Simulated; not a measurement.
# How long does PBE0 take for H2SeBr?

H2SeBr has 4 atoms, and is taken here with a charge of −1 and with spin multiplicity 1. A run at the PBE0-D4/def2-SVPD level (98 basis functions) finished in 1.5 s, on 1 thread of an AMD EPYC 9R45 (Zen 5). Every run below took under ten seconds.

Neighbour distances: Se–Br 2.93 Å, Se–H 1.47 to 1.57 Å. Single point with forces, computed with an electronic-structure code. Settings: def2-SVPD (98 functions). PBE0-D4 took 1.5 s on 1 thread of an AMD EPYC 9R45 (Zen 5). Result: energy −4975.79734 hartree.

Neighbour distances at the start: Se–Br 2.69 Å, Se–H 1.45 to 1.55 Å. Geometry optimisation, run with an electronic-structure code. Settings: def2-SVP (74 functions); no search from other starts. PBE-D4 took 6.2 s on 1 thread of an Arm Neoverse V2. Result: energy −4975.61426 hartree.

The PBE0-D4/def2-SVPD run was launched with `dft run input.yaml --threads 1 --pin off --max-ram 2560MiB --backend cpu --events-out ev --progress --plain --runs-dir out`.

Times are wall-clock times, each measured once on a host shared with other jobs, which makes it rough. The times of the program are those of a development build of December 2026. Unless noted, its times include a search for a lower state from other starts. The results hold for the settings shown, and need not be converged.
